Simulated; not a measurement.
# The cost of calculations on C4HFN2O

C4HFN2O (SMILES N#Cc1ncc(F)o1) has 9 atoms, and is taken here as neutral and with spin multiplicity 1. A run at the CCSD(T)/def2-SVP level (117 basis functions) took 44 s, on 2 threads of an AMD EPYC 7R13 (Zen 3). Every run below took under a minute.

Neighbour distances include: C–F 1.30 Å, C–O 1.34 to 1.38 Å, C–N 1.17 to 1.37 Å, C–C 1.37 to 1.42 Å. Single points, computed with an electronic-structure code. Hardware for each run: 2 threads of an AMD EPYC 7R13 (Zen 3).

| Method | Basis | Energy (hartree) | Correlation energy (hartree) | Wall time | Notes |
| --- | --- | --- | --- | --- | --- |
| MP2 | def2-TZVPP (262 functions) | −436.82885 | −1.46582 | 18 s | 8 frozen orbitals |
| CCSD(T) | def2-SVP (117 functions) | −436.08911 | −1.24198 | 44 s | 8 frozen orbitals |

No ratio is drawn from the two times, since the runs differ in settings.

Another geometry was used too. Neighbour distances include: C–F 1.31 Å, C–O 1.34 to 1.36 Å, C–N 1.14 to 1.36 Å, C–C 1.36 to 1.41 Å. Single point, run with an electronic-structure code. Settings: def2-SVP (117 functions); no search from other starts. r²SCAN-D4 took 1.8 s on 2 threads of an AMD EPYC 7R13 (Zen 3). Result: energy −436.98470 hartree.

The CCSD(T)/def2-SVP run was launched with `dft run input.yaml --threads 2 --pin off --max-ram 4350MiB --events-out events.jsonl --progress --plain --runs-dir runs`.

Times are wall-clock times, each measured once on a host shared with other jobs, which makes it rough. The times of the program are those of a development build of December 2026. Unless noted, its times include a search for a lower state from other starts. Results belong to these settings; their convergence is not shown here.
